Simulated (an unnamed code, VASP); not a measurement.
# The cost of calculations on HfSn

The system is a crystal of composition HfSn. A run at the r²SCAN level (2 atoms, 12×12×12 k mesh) finished in 2.9 min in VASP, with 1 MPI rank on an Intel Xeon Platinum 8259CL (Cascade Lake).

Cell: 2 atoms, space group Pm-3m, edges of 3.528 Å, angles of 90°, 21.96 Å³ per atom. Single points, run with VASP 6.6.1. Settings: plane waves to 520 eV with PAW (Hf_pv, Sn_d); no spin polarisation.

| Method | k mesh | Gap (eV) | Pressure (GPa) | Wall time | Hardware |
| --- | --- | --- | --- | --- | --- |
| PBE | 6×6×6 | none | 1.5 | 16 s | 1 MPI rank, Intel Xeon Platinum 8488C (Sapphire Rapids) |
| r²SCAN | 12×12×12 | none | −0.3 | 2.9 min | 1 MPI rank, Intel Xeon Platinum 8259CL (Cascade Lake) |

No ratio is drawn from the two times, since the runs differ in hardware and settings. The time of r²SCAN includes a first step with PBE, which took 34 s.

Starting cell: 2 atoms, space group Pm-3m, edges of 3.262 Å, angles of 90°, 17.35 Å³ per atom. Relaxation of cell and atoms, run with the unnamed code. Settings: plane waves to 500 eV with PAW; a 6×6×6 k mesh; no spin polarisation. r²SCAN result: relaxed volume 21.85 Å³/atom, no gap.

Each step of the r²SCAN (VASP) run was launched with `mpirun -np 1 vasp_std > vasp.out`.

Each time is the wall time of a single run on a host shared with other jobs, which makes it rough. The unnamed code was a development build of December 2026. Results belong to these settings; their convergence is not shown here.
